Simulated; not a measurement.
# Pb2O4 at 7 levels of theory: results, times and hardware

Pb2O4 has 6 atoms, and is taken here as neutral and with spin multiplicity 5, which need not be its ground state. A run at the CCSD(T)/def2-SVP level (108 basis functions) finished in 90 s, on 4 threads of an Arm Neoverse V2, building on an earlier run. Every run below took under five minutes.

Neighbour distances: Pb–O 2.20 Å, O–O 1.22 Å. No bond of normal length joins Pb2O2 and O2, which come within 3.19 Å. Single points, computed with an electronic-structure code. Settings: unrestricted; no search from other starts; core potential; started from an earlier run. Hardware for each run: 4 threads of an Arm Neoverse V2.

| Method | Basis | Energy (hartree) | Correlation energy (hartree) | Wall time | Notes |
| --- | --- | --- | --- | --- | --- |
| PBE-D4 | def2-TZVP (224 functions) | −686.43653 | – | 5.5 s |  |
| revPBE-D4 | def2-TZVP (224 functions) | −686.75253 | – | 5.5 s |  |
| r²SCAN-D4 | def2-TZVP (224 functions) | −686.69693 | – | 12 s |  |
| LC-ωPBE | def2-TZVP (224 functions) | −686.47834 | – | 18 s |  |
| PBE0-D4 | def2-TZVP (224 functions) | −686.32312 | – | 10 s |  |
| MP2 | def2-TZVP (224 functions) | −684.76705 | −1.66372 | 15 s | 12 frozen orbitals |
| CCSD(T) | def2-SVP (108 functions) | −683.64833 | −0.94292 | 90 s | 12 frozen orbitals |

No ratio to PBE-D4/def2-TZVP is drawn for the higher levels, because of different settings or a start from an earlier run. ⟨S²⟩ of the unrestricted determinant reaches 6.15, against 6.00 for a pure spin state. The T1 diagnostic reaches 0.060, so coupled cluster is less dependable here than usual.

The CCSD(T)/def2-SVP run was launched with `dft run in.yaml --threads 4 --pin off --events-out ev --progress --plain --max-ram 4787MiB`.

Times are wall-clock times, each measured once on a host shared with other jobs, which makes it rough. The times of the program are those of a development build of December 2026. The results hold for the settings shown, and need not be converged.
